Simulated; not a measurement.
# TiSi2H6O8F2: results and run times by method

TiSi2H6O8F2 has 19 atoms, and is taken here with a charge of +1 and with spin multiplicity 2. A run at the r²SCAN0/cc-pVTZ-DK level (520 basis functions) needed 13 s, on one NVIDIA H100 GPU and 11 threads of an AMD EPYC 7R13 (Zen 3). Every run below took under a minute.

Neighbour distances include: Ti–Si 3.28 to 3.32 Å, Ti–F 1.76 Å, Ti–O 1.77 to 1.78 Å, Si–O 1.62 to 1.64 Å. Single point, run with an electronic-structure code. Settings: cc-pVTZ-DK (520 functions); unrestricted. r²SCAN0 took 13 s on one NVIDIA H100 GPU and 11 threads of an AMD EPYC 7R13 (Zen 3). Result: energy −2239.79441 hartree.

Another geometry was used too. Neighbour distances include: Ti–Si 3.22 to 3.38 Å, Ti–F 1.74 to 1.92 Å, Ti–O 1.35 to 1.63 Å, Si–O 1.24 to 2.00 Å. No bond of normal length joins TiSi2H4O8F2, H and H, which come within 1.24 Å. The geometry need not be a minimum. Single point, computed with an electronic-structure code. Settings: def2-mTZVP (325 functions); unrestricted. wPBEh took 11 s on one NVIDIA H100 GPU and 11 threads of an AMD EPYC 7R13 (Zen 3). Result: energy −2232.31966 hartree.

The r²SCAN0/cc-pVTZ-DK run was launched with `dft run in.yaml --threads 11 --pin off --events-out ev --progress --plain --max-ram 174080MiB --backend cuda --devices 0, --max-vram 75GiB`.

Times are wall-clock times, each measured once on a shared host, where other jobs can slow it. The program was a development build of December 2026, and later builds may differ in speed. Unless noted, its times include a search for a lower state from other starts. The results hold for the settings shown, and need not be converged.
